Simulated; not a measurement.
# C4H7NOS2: results and run times by method

C4H7NOS2 (SMILES NC(=O)C1CSCS1) has 15 atoms, and is taken here as neutral and with spin multiplicity 3, which need not be its ground state. A run at the PBE0/def2-SVPD level (233 basis functions) took 50 s, on 4 threads of an Arm Neoverse V1. Every run below took under a minute.

Neighbour distances include: C–S 1.82 to 1.85 Å, C–O 1.22 Å, C–N 1.35 Å, C–C 1.53 to 1.55 Å. Single point, computed with an electronic-structure code. Settings: def2-SVPD (233 functions); unrestricted. PBE0 took 50 s on 4 threads of an Arm Neoverse V1. Result: energy −1081.82643 hartree.

Another geometry was used too. Neighbour distances include: C–S 1.80 to 1.83 Å, C–O 1.21 Å, C–N 1.34 Å, C–C 1.52 to 1.54 Å. Single point, computed with an electronic-structure code. Settings: def2-SVP (155 functions); unrestricted; no search from other starts. r²SCAN-D4 took 6.0 s on 4 threads of an Arm Neoverse V1. Result: energy −1082.18417 hartree.

The PBE0/def2-SVPD run was launched with `dft run input.yaml --threads 4 --pin off --max-ram 7830MiB --events-out events.jsonl --progress --plain --runs-dir runs`.

Each time is the wall time of a single run on a host shared with other jobs, which makes it rough. The program was a development build of December 2026, and later builds may differ in speed. Unless noted, its times include a search for a lower state from other starts. The results hold for the settings shown, and need not be converged.
